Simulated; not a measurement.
The cost of calculations on CH4BClO

CH4BClO has 8 atoms, and is taken here as neutral and with spin multiplicity 1. A run at the CCSD(T)/def2-TZVPP level (191 basis functions) finished in 67 s, on 2 threads of an Arm Neoverse V1. Every run below took under five minutes.

Neighbour distances include: C–O 1.49 Å, B–O 1.32 Å, B–C 1.52 Å, Cl–H 1.29 Å. No bond of normal length joins CH3BO and HCl, which come within 2.26 Å. The geometry need not be a minimum. Single points, run with an electronic-structure code. Hardware for each run: 2 threads of an Arm Neoverse V1.

Method     Basis                       Energy (hartree)  Correlation energy (hartree)  HOMO–LUMO gap (eV)  Wall time  Notes
LDA        def2-TZVPP (191 functions)  −598.14463        –                             –                   1.2 s
PBE-D4     def2-TZVPP (191 functions)  −600.47975        –                             –                   2.2 s
B97M-V     def2-TZVPP (191 functions)  −600.70957        –                             –                   8.5 s
r²SCAN-D4  def2-TZVPP (191 functions)  −600.72994        –                             –                   4.0 s
HF         STO-3G (28 functions)       −592.48000        –                             –                   0.10 s
B3LYP-D4   def2-TZVPP (191 functions)  −600.87152        –                             –                   3.5 s
PBE0-D4    def2-TZVPP (191 functions)  −600.52440        –                             7.91                3.2 s
ωB97M-V    def2-TZVPP (191 functions)  −600.75785        –                             –                   11 s
PBE-QIDH   def2-TZVPP (191 functions)  −600.41585        –                             –                   6.0 s      8 frozen orbitals
MP2        def2-QZVPP (361 functions)  −600.07539        −0.76416                      –                   22 s       8 frozen orbitals
RPA@PBE    def2-TZVPP (191 functions)  −600.40688        −1.15810                      –                   6.0 s      8 frozen orbitals
CCSD(T)    def2-TZVPP (191 functions)  −600.06684        −0.77531                      –                   67 s       8 frozen orbitals

On like hardware and at like settings, PBE-QIDH/def2-TZVPP took about 2.8 times as long as PBE-D4/def2-TZVPP, RPA@PBE/def2-TZVPP about 2.8 times and CCSD(T)/def2-TZVPP about 31 times. No ratio to PBE-D4/def2-TZVPP is drawn for MP2/def2-QZVPP, since the runs differ in settings.

The CCSD(T)/def2-TZVPP run was launched with:
    dft run in.yaml --threads 2 --pin off --events-out ev --progress --plain --max-ram 4352MiB

Each time is the wall time of a single run on a shared host, where other jobs can slow it. The times of the program are those of a development build of December 2026. Unless noted, its times include a search for a lower state from other starts. The results hold for the settings shown, and need not be converged.
